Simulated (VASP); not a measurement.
# Sb3P at 2 levels of theory: results, times and hardware

The system is a crystal of composition Sb3P. A relaxation of cell and atoms at the r²SCAN level (4 atoms, 4×4×4 k mesh) needed 4.8 min in VASP, with 1 MPI rank on an Intel Xeon.

Starting cell: 4 atoms, space group Fm-3m, edges of 5.461 Å, angles of 60°, 28.80 Å³ per atom. Relaxations of cell and atoms, run with VASP 6.6.1. Settings: a 4×4×4 k mesh; no spin polarisation.
- PBE (plane waves to 500 eV with PAW (P, Sb)): 77 s with 1 MPI rank on an AMD EPYC (Zen 3); relaxed volume 24.00 Å³/atom, no gap
- r²SCAN (plane waves to 550 eV with PAW (P, Sb)): 4.8 min with 1 MPI rank on an Intel Xeon; relaxed volume 23.85 Å³/atom, no gap

No ratio is drawn from the two times, since the runs differ in hardware and settings. The time of r²SCAN includes a first relaxation with PBE, which took 2.0 min.

Each step of the r²SCAN run was launched with `mpirun -np 1 vasp_std > vasp.out`.

Times are wall-clock times, each measured once on a shared host, where other jobs can slow it. Results belong to these settings; their convergence is not shown here.
